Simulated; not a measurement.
# Ag2ZnSnSe4 at 5 levels of theory: results, times and hardware

The system is a crystal of composition Ag2ZnSnSe4. A run at the HSE06 level (8 atoms, 4×4×4 k mesh) took 2.2 min, on 8 threads of an Intel Xeon Platinum 8488C (Sapphire Rapids).

Cell: 8 atoms, space group I-4, edges of 7.153 Å, angles of 129.8°, 129.8° and 73.8°, 26.37 Å³ per atom. Single points with forces, stress and bands on a path, computed with an electronic-structure code. Settings: no spin polarisation. Each one ran with 8 threads of an Intel Xeon Platinum 8488C (Sapphire Rapids).
- PBE (plane waves to 420 eV with PAW; 6×6×6 mesh): 10 s; gap 0.05 eV, pressure 1.8 GPa, largest force 0.221 eV/Å
- r²SCAN (plane waves to 500 eV with PAW; 6×6×6 mesh; also fields on a grid): 14 s; gap 0.44 eV, pressure 0.0 GPa, largest force 0.002 eV/Å
- HSE06 (plane waves to 420 eV with PAW; 4×4×4 mesh; also fields on a grid): 2.2 min; gap 1.00 eV, pressure 0.4 GPa, largest force 0.185 eV/Å
- PBE0 (plane waves to 420 eV with PAW; 4×4×4 mesh; also fields on a grid): 2.2 min; gap 1.60 eV, pressure 0.3 GPa, largest force 0.203 eV/Å

No ratio to PBE is drawn for r²SCAN, HSE06 or PBE0, since the runs differ in settings.

Starting cell: 8 atoms, space group I-4, edges of 7.259 Å, angles of 130.2°, 130.2° and 73°, 27.21 Å³ per atom. Relaxations of cell and atoms, run with an electronic-structure code. Settings: a 6×6×6 k mesh; no spin polarisation. Each one ran with 8 threads of an Intel Xeon Platinum 8488C (Sapphire Rapids).
- LDA (plane waves to 420 eV with PAW): 21 s; relaxed volume 24.75 Å³/atom, gap 0.13 eV
- r²SCAN (plane waves to 500 eV with PAW): 48 s; relaxed volume 26.37 Å³/atom, gap 0.44 eV

No ratio is drawn from the two times, since the runs differ in settings.

The HSE06 run was launched with `dft run input.yaml --threads 8 --pin off --max-ram 20275MiB --backend cpu --events-out ev --progress --plain --runs-dir out`.

Each time is the wall time of a single run on a host shared with other jobs, which makes it rough. The program was a development build of December 2026, and later builds may differ in speed. Gaps are read on the k mesh, which can miss the band edges. Results belong to these settings; their convergence is not shown here.
